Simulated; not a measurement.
# CaHg2: results and run times by method

The system is a crystal of composition CaHg2. A relaxation of cell and atoms at the r²SCAN level (6 atoms, 5×5×5 k mesh) took 3.1 min, on 2 threads of an Arm Neoverse V1, building on an earlier run.

Starting cell: 6 atoms, space group Imma, edges of 6.148, 4.867 and 6.148 Å, angles of 66.7°, 103.7° and 113.3°, 25.74 Å³ per atom. Relaxation of cell and atoms, run with an electronic-structure code. Further output: DOS, Bader charges, populations and fields on a grid. Settings: plane waves to 500 eV with PAW; a 5×5×5 k mesh; no spin polarisation; started from an earlier run. r²SCAN took 3.1 min on 2 threads of an Arm Neoverse V1. Result: relaxed volume 25.29 Å³/atom, no gap.

Starting cell: 6 atoms, edges of 6.022 Å, angles of 132°, 108.9° and 90.4°, 24.27 Å³ per atom. Relaxation of cell and atoms, run with an electronic-structure code. Settings: plane waves to 420 eV with PAW; a 10×10×10 k mesh; no spin polarisation. PBEsol took 4.0 min on 1 thread of an Arm Neoverse V1. Result: relaxed volume 24.34 Å³/atom, no gap.

The r²SCAN run was launched with `dft run input.yaml --threads 2 --pin off --max-ram 3584MiB --backend cpu --events-out ev --progress --plain --runs-dir out`.

Times are wall-clock times, each measured once on a shared host, where other jobs can slow it. The times of the program are those of a development build of December 2026. The results hold for the settings shown, and need not be converged.
